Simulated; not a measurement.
# What r²SCAN and CCSD(T) cost for C5H3FO2

C5H3FO2 (SMILES O=Cc1cc(F)co1) has 11 atoms, and is taken here as neutral and with spin multiplicity 1. A run at the CCSD(T)/def2-SVP level (127 basis functions) finished in 47 s, on 2 threads of an Arm Neoverse V2. Every run below took under a minute.

Neighbour distances: C–F 1.32 Å, C–O 1.21 to 1.37 Å, C–C 1.38 to 1.46 Å, C–H 1.09 to 1.12 Å. Single points, run with an electronic-structure code. Hardware for each run: 2 threads of an Arm Neoverse V2.
- MP2 (def2-TZVPP, 290 functions; 8 frozen orbitals): 17 s; energy −441.85051 hartree, correlation energy −1.48006 hartree
- CCSD(T) (def2-SVP, 127 functions; 8 frozen orbitals): 47 s; energy −441.10573 hartree, correlation energy −1.25509 hartree

No ratio is drawn from the two times, since the runs differ in settings.

Another geometry was used too. Neighbour distances: C–F 1.33 Å, C–O 1.20 to 1.35 Å, C–C 1.37 to 1.45 Å, C–H 1.07 to 1.11 Å. Single point, computed with an electronic-structure code. Settings: def2-SVP (127 functions); no search from other starts. r²SCAN-D4 took 2.7 s on 2 threads of an Arm Neoverse V2. Result: energy −442.02435 hartree, HOMO–LUMO gap 3.56 eV.

The CCSD(T)/def2-SVP run was launched with `dft run input.yaml --threads 2 --pin off --max-ram 5220MiB --events-out events.jsonl --progress --plain --runs-dir runs`.

Each time is the wall time of a single run on a host shared with other jobs, which makes it rough. The program was a development build of December 2026, and later builds may differ in speed. Unless noted, its times include a search for a lower state from other starts. The results hold for the settings shown, and need not be converged.
